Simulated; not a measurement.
# What HF and r²SCAN cost for C2H6KSn

C2H6KSn has 10 atoms, and is taken here as neutral and with spin multiplicity 2. A run at the r²SCAN-D4/def2-SVP level (108 basis functions) finished in 4.8 s, on 2 threads of an Intel Xeon at 2.7 GHz. Every run below took under ten seconds.

Neighbour distances: K–Sn 3.37 Å, C–C 1.33 Å, Sn–H 1.84 Å, C–H 1.08 Å. No bond of normal length joins C2H4 and KSnH2, which come within 2.84 Å. Single points, computed with an electronic-structure code. Settings: unrestricted. Hardware for each run: 2 threads of an Intel Xeon at 2.7 GHz.

| Method | Basis | Energy (hartree) | Wall time | Notes |
| --- | --- | --- | --- | --- |
| r²SCAN-D4 | def2-SVP (108 functions) | −893.83830 | 4.8 s | no search from other starts; core potential |
| HF | STO-3G (56 functions) | −6634.54779 | 4.5 s |  |

No cost ratio is given, since the runs differ in settings. ⟨S²⟩ of the unrestricted determinant reaches 1.11, against 0.75 for a pure spin state.

The r²SCAN-D4/def2-SVP run was launched with `dft run input.yaml --threads 2 --pin off --max-ram 4350MiB --events-out events.jsonl --progress --plain --runs-dir runs`.

Each time is the wall time of a single run on a shared host, where other jobs can slow it. The program was a development build of December 2026, and later builds may differ in speed. Unless noted, its times include a search for a lower state from other starts. Results belong to these settings; their convergence is not shown here.
